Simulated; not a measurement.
How long does PBE0 take for CdSe2?

CdSe2 has 3 atoms, and is taken here as neutral and with spin multiplicity 1. A run at the PBE0-D4/def2-TZVPD level (154 basis functions) needed 3.2 s, on 4 threads of an Arm Neoverse V1, building on an earlier run. Every run below took under ten seconds.

Neighbour distances: Cd–Se 2.41 Å. Single points, computed with an electronic-structure code. Settings: def2-TZVPD (154 functions); no search from other starts; core potential; started from an earlier run. Hardware for each run: 4 threads of an Arm Neoverse V1.

Method     Energy (hartree)  HOMO–LUMO gap (eV)  Wall time
PBE-D4     −4970.15242       –                   1.9 s
r²SCAN-D4  −4970.88961       –                   3.8 s
PBE0-D4    −4970.27033       0.97                3.2 s

No ratio to PBE-D4 is drawn for r²SCAN-D4 or PBE0-D4, because of a start from an earlier run.

The PBE0-D4 run was launched with:
    dft run in.yaml --threads 4 --pin off --events-out ev --progress --plain --max-ram 3916MiB

Times are wall-clock times, each measured once on a host shared with other jobs, which makes it rough. The program was a development build of December 2026, and later builds may differ in speed. Results belong to these settings; their convergence is not shown here.
